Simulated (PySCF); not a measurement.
# What KT3 and PBE0 cost for C4H3O4S2

C4H3O4S2 (SMILES O=S(=O)(O)c1csc([O-])c1) has 13 atoms, and is taken here with a charge of −1 and with spin multiplicity 1. An NMR calculation at the PBE0/pcSseg-1 level (199 basis functions) needed 44 s in PySCF, on 1 thread of an Intel Xeon Platinum 8488C (Sapphire Rapids). Every run below took under a minute.

Neighbour distances include: S–O 1.43 to 1.64 Å, C–S 1.73 to 1.87 Å, C–O 1.22 Å, C–C 1.35 to 1.40 Å. NMR calculations, computed with PySCF 2.14.0 (with in-house routines). Settings: density fitting. Each one ran with 1 thread of an Intel Xeon Platinum 8488C (Sapphire Rapids).

| Method | Basis | Mean C shielding (ppm) | Mean H shielding (ppm) | HOMO–LUMO gap (eV) | Wall time | Notes |
| --- | --- | --- | --- | --- | --- | --- |
| KT3 | pcSseg-0 (104 functions) | 72.4 | 29.41 | 2.81 | 18 s |  |
| PBE0 | pcSseg-1 (199 functions) | 60.9 | 27.09 | 4.60 | 44 s | also field gradients and a triplet excitation |

No ratio is drawn from the two times, since the runs differ in settings.

Each time is the wall time of a single run on a host shared with other jobs, which makes it rough. Results belong to these settings; their convergence is not shown here.
